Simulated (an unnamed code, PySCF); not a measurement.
# What CCSD(T) cost for C3H4F2OS

C3H4F2OS (SMILES FC(F)COC=S) has 11 atoms, and is taken here as neutral and with spin multiplicity 1. A run at the CCSD(T)/def2-SVP level (122 basis functions) finished in 26 s in the unnamed code, on 2 threads of an Intel Xeon at 2.7 GHz.

Neighbour distances include: C–S 1.62 Å, C–F 1.35 Å, C–O 1.32 to 1.42 Å, C–C 1.53 Å. NMR calculations, computed with PySCF 2.14.0 (with in-house routines). Settings: density fitting. Hardware for each run: 1 thread of an Arm Neoverse V2.

| Method | Basis | Mean C shielding (ppm) | Mean H shielding (ppm) | HOMO–LUMO gap (eV) | Notes |
| --- | --- | --- | --- | --- | --- |
| LDA | 6-311+G(2d,p) (221 functions) | 49.4 | 24.23 | 3.06 |  |
| PBE0 | pcSseg-1 (146 functions) | 52.6 | 24.97 | 5.32 | also field gradients and fields on a grid |

Another geometry was used too. Neighbour distances include: C–S 1.63 Å, C–F 1.36 Å, C–O 1.33 to 1.43 Å, C–C 1.51 Å. Single points, computed with the unnamed code. Hardware for each run: 2 threads of an Intel Xeon at 2.7 GHz.

| Method | Basis | Energy (hartree) | Correlation energy (hartree) | Wall time | Notes |
| --- | --- | --- | --- | --- | --- |
| MP2 | def2-TZVPP (284 functions) | −788.74423 | −1.38773 | 12 s | 11 frozen orbitals |
| CCSD(T) | def2-SVP (122 functions) | −787.89915 | −1.15377 | 26 s | 11 frozen orbitals |

No ratio is drawn from the two times, since the runs differ in settings.

Neighbour distances include: C–S 1.62 Å, C–F 1.35 Å, C–O 1.32 to 1.42 Å, C–C 1.53 Å. Single point, run with the unnamed code. Settings: def2-SVP (122 functions); no search from other starts. r²SCAN-D4 took 2.4 s on 2 threads of an Intel Xeon at 2.7 GHz. Result: energy −789.16782 hartree.

The CCSD(T)/def2-SVP run was launched with `dft run input.yaml --threads 2 --pin off --max-ram 4350MiB --events-out events.jsonl --progress --plain --runs-dir runs`.

Times are wall-clock times, each measured once on a host shared with other jobs, which makes it rough. The unnamed code was a development build of December 2026, and later builds may differ in speed. Unless noted, its times include a search for a lower state from other starts. The results hold for the settings shown, and need not be converged.
